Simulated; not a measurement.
# Hf6Ga2O15 at 3 levels of theory: results, times and hardware

The system is a periodic cell of composition Hf6Ga2O15. A relaxation of cell and atoms at the r²SCAN level (23 atoms, 2×4×4 k mesh) needed 9.3 min, on 8 threads of an Intel Xeon Platinum 8375C (Ice Lake). Every run below took under ten minutes.

Starting cell: 23 atoms, space group P1, edges of 10.439, 5.005 and 5.033 Å, angles of 90°, 11.43 Å³ per atom. Relaxations of cell and atoms, run with an electronic-structure code. Settings: a 2×4×4 k mesh; no spin polarisation.
- PBE (plane waves to 420 eV with PAW (an earlier set)): 1.9 min on 8 threads of an AMD EPYC 9R45 (Zen 5); relaxed volume 11.89 Å³/atom, gap 3.90 eV
- PBEsol (plane waves to 420 eV with PAW (an earlier set)): 1.7 min on 8 threads of an AMD EPYC 9R45 (Zen 5); relaxed volume 11.43 Å³/atom, gap 3.89 eV
- r²SCAN (plane waves to 500 eV with PAW (an earlier set)): 9.3 min on 8 threads of an Intel Xeon Platinum 8375C (Ice Lake); relaxed volume 11.53 Å³/atom, gap 4.59 eV

No ratio to PBE is drawn for r²SCAN, since the runs differ in hardware and settings.

The r²SCAN run was launched with `dft run input.yaml --threads 8 --pin off --max-ram 24576MiB --backend cpu --events-out ev --progress --plain --runs-dir out`.

Times are wall-clock times, each measured once on a host shared with other jobs, which makes it rough. The times of the program are those of a development build of December 2026. Gaps are read on the k mesh, which can miss the band edges. The results hold for the settings shown, and need not be converged.
